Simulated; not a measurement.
# Hf2S3: results and run times by method

Hf2S3 has 5 atoms, and is taken here as neutral and with spin multiplicity 5, which need not be its ground state. A run at the PBE0-D4/def2-TZVP level (191 basis functions) finished in 11 s, on 4 threads of an Arm Neoverse V1, building on an earlier run.

Neighbour distances: Hf–Hf 2.91 Å, Hf–S 2.43 to 2.50 Å. Single points, computed with an electronic-structure code. Settings: def2-TZVP (191 functions); unrestricted; no search from other starts; core potential; started from an earlier run. Each one ran with 4 threads of an Arm Neoverse V1.
- PBE-D4: 5.5 s; energy −1290.30510 hartree
- B97M-V: 31 s; energy −1290.45671 hartree
- r²SCAN-D4: 18 s; energy −1290.72600 hartree
- BHLYP-D4: 13 s; energy −1290.53731 hartree
- PBE0-D4: 11 s; energy −1290.32198 hartree

No ratio to PBE-D4 is drawn for the higher levels, because of a start from an earlier run.

The PBE0-D4 run was launched with `dft run in.yaml --threads 4 --pin off --events-out ev --progress --plain --max-ram 4787MiB`.

Each time is the wall time of a single run on a host shared with other jobs, which makes it rough. The times of the program are those of a development build of December 2026. The results hold for the settings shown, and need not be converged.
